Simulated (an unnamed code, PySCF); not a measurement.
# What PBE and CCSD(T) cost for CH5Si

CH5Si (SMILES [CH2-][SiH3]) has 7 atoms, and is taken here with a charge of −1 and with spin multiplicity 1. A run at the CCSD(T)/def2-TZVPPD level (170 basis functions) took 17 s in the unnamed code, on 2 threads of an Arm Neoverse V1.

Neighbour distances: Si–C 1.78 Å, Si–H 1.52 to 1.55 Å, C–H 1.09 Å. Single points, computed with the unnamed code. Settings: def2-TZVPPD (170 functions). Hardware for each run: 2 threads of an Arm Neoverse V1.

| Method | Energy (hartree) | Correlation energy (hartree) | HOMO–LUMO gap (eV) | Wall time | Notes |
| --- | --- | --- | --- | --- | --- |
| PBE-D4 | −330.38234 | – | – | 1.5 s |  |
| r²SCAN-D4 | −330.53780 | – | – | 3.1 s |  |
| B3LYP-D4 | −330.63241 | – | – | 2.0 s |  |
| PBE0-D4 | −330.41787 | – | 3.83 | 1.9 s |  |
| ωB97M-V | −330.53461 | – | – | 7.5 s |  |
| CCSD(T) | −330.05304 | −0.38203 | – | 17 s | 6 frozen orbitals |

With matching settings and hardware, r²SCAN-D4 took about 2.1 times as long as PBE-D4, ωB97M-V about 5.0 times and CCSD(T) about 11 times. The highest filled level lies above zero in at least one run, where the extra charge is then held only by the finite basis.

Another geometry was used too. Neighbour distances: Si–C 1.79 Å, Si–H 1.52 to 1.56 Å, C–H 1.10 Å. Single points, run with PySCF 2.14.0 (with in-house routines). Settings: ma-def2-TZVP (106 functions). Each one ran with 1 thread of an Intel Xeon at 2.8 GHz.

| Method | Energy (hartree) | Correlation energy (hartree) | HOMO–LUMO gap (eV) | Notes |
| --- | --- | --- | --- | --- |
| HF | −329.66979 | – | 5.88 | density fitting |
| ωB97X-D3(BJ) | −330.64525 | – | 5.86 | density fitting |
| MP2 | −329.98541 | −0.31560 | – | 6 frozen orbitals |
| CCSD(T) | −330.03425 | −0.36444 | – | 6 frozen orbitals |

No ratio to HF is drawn for ωB97X-D3(BJ), MP2 or CCSD(T), because of different settings or a very short run. MP2 gives 87 % of the correlation energy of CCSD(T).

The CCSD(T)/def2-TZVPPD run was launched with `dft run in.yaml --threads 2 --pin off --events-out ev --progress --plain --max-ram 4352MiB`.

Each time is the wall time of a single run on a host shared with other jobs, which makes it rough. The times of the unnamed code are those of a development build of December 2026. Unless noted, its times include a search for a lower state from other starts. Results belong to these settings; their convergence is not shown here.
